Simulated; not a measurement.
# C4H17NSiSn: results and run times by method

C4H17NSiSn has 24 atoms, and is taken here as neutral and with spin multiplicity 1. A run at the CCSD(T)/def2-TZVPP level took 47 s, on one NVIDIA H100 GPU and 4 threads of an AMD EPYC 7R13 (Zen 3).

Neighbour distances include: Sn–N 2.29 Å, Sn–C 2.15 to 2.64 Å, Si–N 1.76 Å, Si–H 1.49 Å. The geometry comes from a search for a transition state. Single points, computed with an electronic-structure code. Settings: def2-TZVPP; core potential. Hardware for each run: one NVIDIA H100 GPU and 4 threads of an AMD EPYC 7R13 (Zen 3).

| Method | Energy (hartree) | Dipole (D) | Wall time | Notes |
| --- | --- | --- | --- | --- |
| PBE-D4 | −720.80101 | 1.32 | 2.9 s | also forces |
| r²SCAN-D4 | −721.17227 | 1.38 | 3.1 s | also forces |
| B3LYP-D4 | −721.39170 | 1.46 | 3.4 s | also forces |
| PBE0-D4 | −720.87377 | 1.43 | 3.1 s | also forces |
| ωB97M-V | −721.02969 | 1.53 | 5.7 s | also forces |
| B2PLYP | −720.70242 | – | 4.3 s |  |
| MP2 | −719.56575 | – | 3.5 s |  |
| CCSD(T) | −719.69735 | – | 47 s |  |

No ratio to PBE-D4 is drawn for the higher levels, because of different settings or a GPU on a shared host.

Times are wall-clock times, each measured once on a host shared with other jobs, which makes it rough. Other jobs may have used the GPU too. The times of the program are those of a development build of December 2026. Unless noted, its times include a search for a lower state from other starts. The results hold for the settings shown, and need not be converged.
